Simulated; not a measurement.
# How long does PBE0 take for C2H7N3Si?

C2H7N3Si (SMILES NC1=NCN1[SiH3]) has 13 atoms, and is taken here as neutral and with spin multiplicity 1. A geometry optimisation at the PBE0-D4/def2-TZVP level (234 basis functions) finished in 53 s, on 4 threads of an Arm Neoverse V1. Every run below took under a minute.

Neighbour distances at the start include: Si–N 1.76 Å, C–N 1.31 to 1.50 Å, Si–H 1.50 to 1.51 Å, N–H 1.02 Å. Geometry optimisation, computed with an electronic-structure code. Settings: def2-TZVP (234 functions). PBE0-D4 took 53 s on 4 threads of an Arm Neoverse V1. Result: energy −533.85575 hartree, dipole 2.42 D.

Neighbour distances at the start include: Si–N 1.68 Å, C–N 1.25 to 1.49 Å, Si–H 1.47 to 1.49 Å, N–H 1.00 to 1.04 Å. Geometry optimisation, run with an electronic-structure code. Settings: def2-SVP (123 functions). PBE-D4 took 18 s on 4 threads of an Arm Neoverse V1. Result: energy −533.43891 hartree, dipole 2.34 D.

The PBE0-D4/def2-TZVP run was launched with `dft run in.yaml --threads 4 --pin off --events-out ev --progress --plain --max-ram 10444MiB`.

Each time is the wall time of a single run on a shared host, where other jobs can slow it. The times of the program are those of a development build of December 2026. Unless noted, its times include a search for a lower state from other starts. Results belong to these settings; their convergence is not shown here.
